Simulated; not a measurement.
# SnSiH5OF at 2 levels of theory: results, times and hardware

SnSiH5OF has 9 atoms, and is taken here as neutral and with spin multiplicity 1. A run at the r²SCAN-D4/def2-SVP level (97 basis functions) needed 1.5 s, on 1 thread of an Intel Xeon 6975P-C (Granite Rapids). Every run below took under ten seconds.

Neighbour distances: Sn–F 2.10 Å, Sn–O 2.04 Å, Si–H 1.46 to 1.49 Å, O–H 0.95 Å. No bond of normal length joins SnHOF and SiH4, which come within 2.95 Å. Single points, computed with an electronic-structure code. Hardware for each run: 1 thread of an Intel Xeon 6975P-C (Granite Rapids).
- r²SCAN-D4 (def2-SVP, 97 functions; no search from other starts; core potential): 1.5 s; energy −681.63529 hartree, HOMO–LUMO gap 4.15 eV
- HF (STO-3G, 51 functions): 0.48 s; energy −6423.61565 hartree

No cost ratio is given, since the runs differ in settings.

The r²SCAN-D4/def2-SVP run was launched with `dft run input.yaml --threads 1 --pin off --max-ram 2610MiB --events-out events.jsonl --progress --plain --runs-dir runs`.

Each time is the wall time of a single run on a shared host, where other jobs can slow it. The program was a development build of December 2026, and later builds may differ in speed. Unless noted, its times include a search for a lower state from other starts. The results hold for the settings shown, and need not be converged.
